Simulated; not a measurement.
# How long does PBE0 take for C16H10Se4?

C16H10Se4 has 30 atoms, and is taken here with a charge of +1 and with spin multiplicity 2. A run at the PBE0-D4/def2-TZVP level (748 basis functions) took 11 s, on one NVIDIA H100 GPU and 2 threads of an AMD EPYC 7R13 (Zen 3). Every run below took under a minute.

Neighbour distances: C–Se 1.87 to 1.90 Å, C–C 1.38 to 1.44 Å, C–H 1.10 Å. Single points, computed with an electronic-structure code. Settings: def2-TZVP (748 functions); unrestricted; no search from other starts; density fitting. Hardware for each run: one NVIDIA H100 GPU and 2 threads of an AMD EPYC 7R13 (Zen 3).

| Method | Energy (hartree) | Wall time | Notes |
| --- | --- | --- | --- |
| PBE-D4 | −10219.73426 | 9.0 s | started from an earlier run |
| PBE0-D4 | −10220.05335 | 11 s |  |

No cost ratio is given, since the runs differ in settings.

The PBE0-D4 run was launched with `dft run in.yaml --threads 2 --pin off --events-out ev --progress --plain --max-ram 32768MiB --backend cuda --devices 0, --max-vram 18GiB`.

Times are wall-clock times, each measured once on a shared host, where other jobs can slow it. Other jobs may have used the GPU too. The times of the program are those of a development build of December 2026. The results hold for the settings shown, and need not be converged.
